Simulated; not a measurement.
# CH3AlOS: results and run times by method

CH3AlOS has 7 atoms, and is taken here as neutral and with spin multiplicity 1. A run at the CCSD(T)/def2-TZVPP level (188 basis functions) needed 42 s, on 2 threads of an Arm Neoverse V1. Every run below took under a minute.

Neighbour distances include: Al–S 2.11 Å, C–S 1.93 Å, Al–O 1.68 Å, Al–C 1.90 Å. Single points, run with an electronic-structure code. Settings: def2-TZVPP (188 functions). Each run used 2 threads of an Arm Neoverse V1.
- PBE-D4: 2.1 s; energy −755.44847 hartree
- r²SCAN-D4: 4.4 s; energy −755.77131 hartree
- B3LYP-D4: 2.6 s; energy −755.93080 hartree
- PBE0-D4: 2.9 s; energy −755.50511 hartree, HOMO–LUMO gap 5.61 eV
- ωB97M-V: 9.5 s; energy −755.80620 hartree
- CCSD(T) (12 frozen orbitals): 42 s; energy −754.75900 hartree, correlation energy −0.71004 hartree

At the same numerical settings on the same kind of machine, r²SCAN-D4 took about 2.1 times as long as PBE-D4, ωB97M-V about 4.5 times and CCSD(T) about 20 times.

The CCSD(T) run was launched with `dft run in.yaml --threads 2 --pin off --events-out ev --progress --plain --max-ram 4352MiB`.

Times are wall-clock times, each measured once on a shared host, where other jobs can slow it. The times of the program are those of a development build of December 2026. Unless noted, its times include a search for a lower state from other starts. The results hold for the settings shown, and need not be converged.
